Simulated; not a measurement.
# How long does CCSD(T) take for C2H5BSeSi?

C2H5BSeSi has 10 atoms, and is taken here as neutral and with spin multiplicity 1. A run at the CCSD(T)/def2-TZVPP level (253 basis functions) took 3.4 min, on 4 threads of an Arm Neoverse V1. Every run below took under five minutes.

Neighbour distances include: Si–Se 2.38 Å, B–Se 2.28 Å, B–Si 1.96 Å, C–C 1.21 Å. Single points, run with an electronic-structure code. Each run used 4 threads of an Arm Neoverse V1.

| Method | Basis | Energy (hartree) | Correlation energy (hartree) | HOMO–LUMO gap (eV) | Dipole (D) | Wall time | Notes |
| --- | --- | --- | --- | --- | --- | --- | --- |
| LDA | def2-TZVPP (253 functions) | −2789.49930 | – | 3.90 | – | 1.6 s |  |
| revPBE-D4 | def2-TZVPP (253 functions) | −2794.84648 | – | 3.99 | – | 2.6 s |  |
| B97M-V | def2-TZVPP (253 functions) | −2794.60773 | – | 4.41 | – | 11 s |  |
| r²SCAN-D4 | def2-TZVPP (253 functions) | −2795.00300 | – | 4.39 | 1.82 | 6.5 s | also forces |
| CAM-B3LYP-D4 | def2-TZVPP (253 functions) | −2795.17066 | – | 8.02 | – | 4.8 s |  |
| HSE06-D4 | def2-TZVPP (253 functions) | −2794.56041 | – | 5.06 | – | 4.7 s |  |
| PBE0-D4 | def2-TZVPP (253 functions) | −2794.57087 | – | 5.82 | – | 4.1 s |  |
| PBE-QIDH | def2-TZVPP (253 functions) | −2794.14049 | – | – | – | 8.0 s | 17 frozen orbitals |
| MP2 | def2-QZVPP (480 functions) | −2793.29977 | −1.14956 | – | – | 30 s | 17 frozen orbitals |
| RPA@PBE | def2-TZVPP (253 functions) | −2793.35985 | −1.33254 | – | – | 6.0 s | 17 frozen orbitals |
| CCSD(T) | def2-TZVPP (253 functions) | −2792.97855 | −0.88845 | – | – | 3.4 min | 17 frozen orbitals |

At the same numerical settings on the same kind of machine, PBE-QIDH/def2-TZVPP took about 5.2 times as long as LDA/def2-TZVPP, RPA@PBE/def2-TZVPP about 3.9 times and CCSD(T)/def2-TZVPP about 130 times. No ratio to LDA/def2-TZVPP is drawn for r²SCAN-D4/def2-TZVPP or MP2/def2-QZVPP, since the runs differ in settings.

Each time is the wall time of a single run on a host shared with other jobs, which makes it rough. The times of the program are those of a development build of December 2026. Unless noted, its times include a search for a lower state from other starts. Results belong to these settings; their convergence is not shown here.
